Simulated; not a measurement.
# Timings for C4H8Si2: r²SCAN, CCSD(T) and more

C4H8Si2 (SMILES [SiH3]C1=C[SiH2]C=C1) has 14 atoms, and is taken here as neutral and with spin multiplicity 1. A run at the CCSD(T)/def2-SVP level (132 basis functions) took 7.8 s, on 2 threads of an Intel Xeon 6975P-C (Granite Rapids). Every run below took under ten seconds.

Neighbour distances: Si–C 1.88 to 1.89 Å, C–C 1.36 to 1.50 Å, Si–H 1.50 to 1.51 Å, C–H 1.10 to 1.11 Å. Single points, computed with an electronic-structure code. Hardware for each run: 2 threads of an Intel Xeon 6975P-C (Granite Rapids).

| Method | Basis | Energy (hartree) | Correlation energy (hartree) | Wall time | Notes |
| --- | --- | --- | --- | --- | --- |
| MP2 | def2-TZVPP (320 functions) | −734.90695 | −0.87809 | 9.6 s | 14 frozen orbitals |
| CCSD(T) | def2-SVP (132 functions) | −734.47305 | −0.81815 | 7.8 s | 14 frozen orbitals |

No cost ratio is given, since the runs differ in settings.

Another geometry was used too. Neighbour distances: Si–C 1.88 to 1.89 Å, C–C 1.34 to 1.47 Å, Si–H 1.46 to 1.47 Å, C–H 1.08 Å. Single point, run with an electronic-structure code. Settings: def2-SVP (132 functions); no search from other starts. r²SCAN-D4 took 1.6 s on 2 threads of an Intel Xeon 6975P-C (Granite Rapids). Result: energy −735.72689 hartree, HOMO–LUMO gap 3.52 eV.

The CCSD(T)/def2-SVP run was launched with `dft run input.yaml --threads 2 --pin off --max-ram 5220MiB --events-out events.jsonl --progress --plain --runs-dir runs`.

Each time is the wall time of a single run on a host shared with other jobs, which makes it rough. The program was a development build of December 2026, and later builds may differ in speed. Unless noted, its times include a search for a lower state from other starts. The results hold for the settings shown, and need not be converged.
